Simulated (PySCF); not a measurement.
# Timings for C6H12O2Si: KT3 and PBE0

C6H12O2Si (SMILES COC1C[SiH2]CC1C=O) has 21 atoms, and is taken here as neutral and with spin multiplicity 1. An NMR calculation at the PBE0/6-31G* level (154 basis functions) finished in 27 s in PySCF, on 1 thread of an Arm Neoverse V1. Every run below took under a minute.

Neighbour distances include: Si–C 1.91 Å, C–O 1.20 to 1.41 Å, C–C 1.49 to 1.56 Å, Si–H 1.45 to 1.47 Å. NMR calculations, computed with PySCF 2.14.0 (with in-house routines). Settings: 6-31G* (154 functions); density fitting. Each run used 1 thread of an Arm Neoverse V1.

| Method | Mean C shielding (ppm) | Mean H shielding (ppm) | HOMO–LUMO gap (eV) | Wall time |
| --- | --- | --- | --- | --- |
| KT3 | 126.5 | 29.10 | 4.06 | 33 s |
| PBE0 | 127.2 | 28.94 | 6.51 | 27 s |

No ratio is drawn from the two times, since the runs differ in settings.

Each time is the wall time of a single run on a host shared with other jobs, which makes it rough. The results hold for the settings shown, and need not be converged.
